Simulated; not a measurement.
What PBE and CCSD(T) cost for GeH2ClF

GeH2ClF has 5 atoms, and is taken here as neutral and with spin multiplicity 1. A run at the CCSD(T)/aug-cc-pVDZ level (104 basis functions) took 19 s, on 1 thread of an Intel Xeon at 2.7 GHz. Every run below took under a minute.

Neighbour distances: Ge–Cl 2.68 Å, Ge–F 1.83 Å, Ge–H 1.71 Å, Cl–H 1.28 Å. Single points, computed with an electronic-structure code. Settings: aug-cc-pVDZ (104 functions). Each run used 1 thread of an Intel Xeon at 2.7 GHz.

Method            Energy (hartree)  Correlation energy (hartree)  Wall time  Notes
PBE-D4            −2637.64719       –                             3.3 s
RPBE-D3(BJ)       −2638.10931       –                             1.9 s
r²SCAN            −2638.15377       –                             4.5 s
B3LYP-D3(BJ)-ATM  −2638.31337       –                             5.4 s
revPBE0           −2637.97218       –                             6.3 s
ωB97X             −2638.26016       –                             8.1 s
MP2               −2635.93676       −0.48121                      5.4 s      15 frozen orbitals
RPA@PBE           −2636.18972       −0.77998                      6.9 s      15 frozen orbitals
CCSD(T)           −2635.98312       −0.52757                      19 s       15 frozen orbitals

At the same numerical settings on the same kind of machine, r²SCAN took about 1.4 times as long as PBE-D4, B3LYP-D3(BJ)-ATM about 1.6 times and MP2 about 1.6 times. No ratio to PBE-D4 is drawn for RPA@PBE or CCSD(T), because of different settings or searches for a lower state. MP2 gives 91 % of the correlation energy of CCSD(T).

The CCSD(T) run was launched with:
    dft run run.yaml --threads 1 --pin off --max-ram 2610MiB --events-out events.jsonl --progress --plain --runs-dir runs

Times are wall-clock times, each measured once on a host shared with other jobs, which makes it rough. The program was a development build of December 2026, and later builds may differ in speed. Unless noted, its times include a search for a lower state from other starts. The results hold for the settings shown, and need not be converged.
